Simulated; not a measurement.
# The cost of calculations on C3H6F2Si

C3H6F2Si (SMILES C[SiH]1CC1(F)F) has 12 atoms, and is taken here as neutral and with spin multiplicity 1. A run at the CCSD(T)/def2-TZVPP level (281 basis functions) finished in 92 s, on 4 threads of an AMD EPYC 9R45 (Zen 5).

Neighbour distances include: Si–C 1.86 to 1.88 Å, C–F 1.35 to 1.36 Å, C–C 1.52 Å, Si–H 1.48 Å. Single points, run with an electronic-structure code. Each run used 4 threads of an AMD EPYC 9R45 (Zen 5).

| Method | Basis | Energy (hartree) | Correlation energy (hartree) | HOMO–LUMO gap (eV) | Dipole (D) | Wall time | Notes |
| --- | --- | --- | --- | --- | --- | --- | --- |
| LDA | def2-TZVPP (281 functions) | −603.69158 | – | 5.15 | – | 0.65 s |  |
| BLYP-D4 | def2-TZVPP (281 functions) | −607.15190 | – | 5.20 | – | 0.95 s |  |
| B97M-V | def2-TZVPP (281 functions) | −607.07189 | – | 5.70 | – | 3.1 s |  |
| r²SCAN-D4 | def2-TZVPP (281 functions) | −607.03755 | – | 5.74 | 2.97 | 1.9 s | also forces |
| HSE06-D4 | def2-TZVPP (281 functions) | −606.74478 | – | 6.56 | – | 1.6 s |  |
| PBE0-D4 | def2-TZVPP (281 functions) | −606.76684 | – | 7.33 | – | 1.4 s |  |
| r²SCAN0-D4 | def2-TZVPP (281 functions) | −606.99460 | – | 7.68 | – | 2.2 s |  |
| PBE-QIDH | def2-TZVPP (281 functions) | −606.62939 | – | – | – | 2.8 s | 10 frozen orbitals |
| MP2 | def2-QZVPP (535 functions) | −606.23390 | −1.20950 | – | – | 10 s | 10 frozen orbitals |
| RPA@PBE | def2-TZVPP (281 functions) | −606.71952 | −1.79170 | – | – | 2.5 s | 10 frozen orbitals |
| CCSD(T) | def2-TZVPP (281 functions) | −606.20383 | −1.20236 | – | – | 92 s | 10 frozen orbitals |

On like hardware and at like settings, PBE-QIDH/def2-TZVPP took about 0.89 times as long as B97M-V/def2-TZVPP, RPA@PBE/def2-TZVPP about 0.79 times and CCSD(T)/def2-TZVPP about 30 times. A ratio under one can come from fewer iterations or a quieter host. No ratio to B97M-V/def2-TZVPP is drawn for MP2/def2-QZVPP, since the runs differ in settings.

Each time is the wall time of a single run on a shared host, where other jobs can slow it. The program was a development build of December 2026, and later builds may differ in speed. Unless noted, its times include a search for a lower state from other starts. Results belong to these settings; their convergence is not shown here.
